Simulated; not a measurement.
# GaSiH4O2Cl: results and run times by method

GaSiH4O2Cl has 9 atoms, and is taken here with a charge of +1 and with spin multiplicity 2. A run at the B2PLYP/def2-SVPD level (167 basis functions) finished in 1.7 min, on 4 threads of an Arm Neoverse V2. Every run below took under five minutes.

Neighbour distances include: Ga–Cl 2.11 Å, Ga–O 1.77 Å, Si–O 1.63 Å, Si–H 1.48 to 1.49 Å. Single point with forces, computed with an electronic-structure code. Settings: def2-TZVP (208 functions); unrestricted. LDA took 16 s on 4 threads of an Arm Neoverse V2. Result: energy −2820.49214 hartree.

Another geometry was used too. Neighbour distances include: Ga–Cl 2.14 Å, Ga–O 1.74 to 1.78 Å, Si–O 1.62 Å, Si–H 1.46 to 1.53 Å. The geometry need not be a minimum. Single point with forces, computed with an electronic-structure code. Settings: def2-SVPD (167 functions); unrestricted. B2PLYP (21 frozen orbitals) took 1.7 min on 4 threads of an Arm Neoverse V2. Result: energy −2825.79776 hartree.

The B2PLYP/def2-SVPD run was launched with `dft run in.yaml --threads 4 --pin off --events-out ev --progress --plain --max-ram 10444MiB`.

Times are wall-clock times, each measured once on a shared host, where other jobs can slow it. The program was a development build of December 2026, and later builds may differ in speed. Unless noted, its times include a search for a lower state from other starts. Results belong to these settings; their convergence is not shown here.
